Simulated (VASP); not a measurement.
# Li2F2 at 2 levels of theory: results, times and hardware

The system is a slab of composition Li2F2. A run at the r²SCAN level (4 atoms, 5×5×3 k mesh) finished in 43 s in VASP, with 1 MPI rank on an Intel Xeon Platinum 8259CL (Cascade Lake). Every run below took under five minutes.

Starting cell: 4 atoms, edges of 2.867, 2.867 and 16.027 Å, angles of 90°. Relaxation of the atoms, run with VASP 6.6.1. Settings: plane waves to 520 eV with PAW (F, Li_sv); a 9×9×1 k mesh; no spin polarisation. PBE took 76 s with 2 MPI ranks on an Intel Xeon Platinum 8259CL (Cascade Lake). Result: gap 6.78 eV.

Another structure of this composition: 4 atoms, edges of 3.061, 3.061 and 5.307 Å, angles of 90°, 90° and 120°. Single point with forces, stress and fields on a grid, computed with VASP 6.6.1. Settings: plane waves to 520 eV with PAW (F, Li_sv); a 5×5×3 k mesh; no spin polarisation. r²SCAN took 43 s with 1 MPI rank on an Intel Xeon Platinum 8259CL (Cascade Lake). Result: gap 7.84 eV, largest force 0.391 eV/Å.

The time of r²SCAN includes a first step with PBE, which took 6.6 s.

Each step of the r²SCAN run was launched with `mpirun -np 1 vasp_std > vasp.out`.

Times are wall-clock times, each measured once on a host shared with other jobs, which makes it rough. Gaps lie between the cell's highest filled and lowest empty level on the k mesh. Results belong to these settings; their convergence is not shown here.
